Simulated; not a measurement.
# What HF and r²SCAN cost for C2H5FSi

C2H5FSi (SMILES C=[Si](C)F) has 9 atoms, and is taken here as neutral and with spin multiplicity 1. A run at the r²SCAN-D4/def2-SVP level (85 basis functions) took 2.1 s, on 2 threads of an Arm Neoverse N1. Every run below took under ten seconds.

Neighbour distances: Si–F 1.62 Å, Si–C 1.75 to 1.88 Å, C–H 1.07 to 1.09 Å. Single points, run with an electronic-structure code. Each run used 2 threads of an Arm Neoverse N1.

| Method | Basis | Energy (hartree) | Wall time | Notes |
| --- | --- | --- | --- | --- |
| r²SCAN-D4 | def2-SVP (85 functions) | −468.21806 | 2.1 s | no search from other starts |
| HF | STO-3G (29 functions) | −461.28642 | 0.16 s |  |

No ratio is drawn from the two times, since the runs differ in settings.

The r²SCAN-D4/def2-SVP run was launched with `dft run input.yaml --threads 2 --pin off --max-ram 4350MiB --events-out events.jsonl --progress --plain --runs-dir runs`.

Times are wall-clock times, each measured once on a host shared with other jobs, which makes it rough. The program was a development build of December 2026, and later builds may differ in speed. Unless noted, its times include a search for a lower state from other starts. The results hold for the settings shown, and need not be converged.
